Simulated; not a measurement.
# BSnH5O: results and run times by method

BSnH5O has 8 atoms, and is taken here as neutral and with spin multiplicity 1. A geometry optimisation at the PBE0-D4/def2-TZVP level (142 basis functions) finished in 5.3 min, on 2 threads of an Arm Neoverse V1. Every run below took under ten minutes.

Neighbour distances at the start include: Sn–O 2.50 Å, B–Sn 2.22 Å, Sn–H 1.74 to 1.75 Å, O–H 0.98 to 1.01 Å. Geometry optimisation, run with an electronic-structure code. Settings: def2-TZVP (142 functions); core potential. PBE0-D4 took 5.3 min on 2 threads of an Arm Neoverse V1. Result: energy −317.28088 hartree, dipole 1.99 D.

Neighbour distances at the start include: Sn–O 2.24 Å, B–Sn 1.98 Å, Sn–H 1.72 Å, O–H 0.97 Å. Geometry optimisation, run with an electronic-structure code. Settings: def2-SVP (79 functions); core potential. PBE-D4 took 27 s on 2 threads of an Arm Neoverse V1. Result: energy −317.03163 hartree, dipole 1.25 D.

The PBE0-D4/def2-TZVP run was launched with `dft run in.yaml --threads 2 --pin off --events-out ev --progress --plain --max-ram 4352MiB`.

Each time is the wall time of a single run on a shared host, where other jobs can slow it. The program was a development build of December 2026, and later builds may differ in speed. Unless noted, its times include a search for a lower state from other starts. Results belong to these settings; their convergence is not shown here.
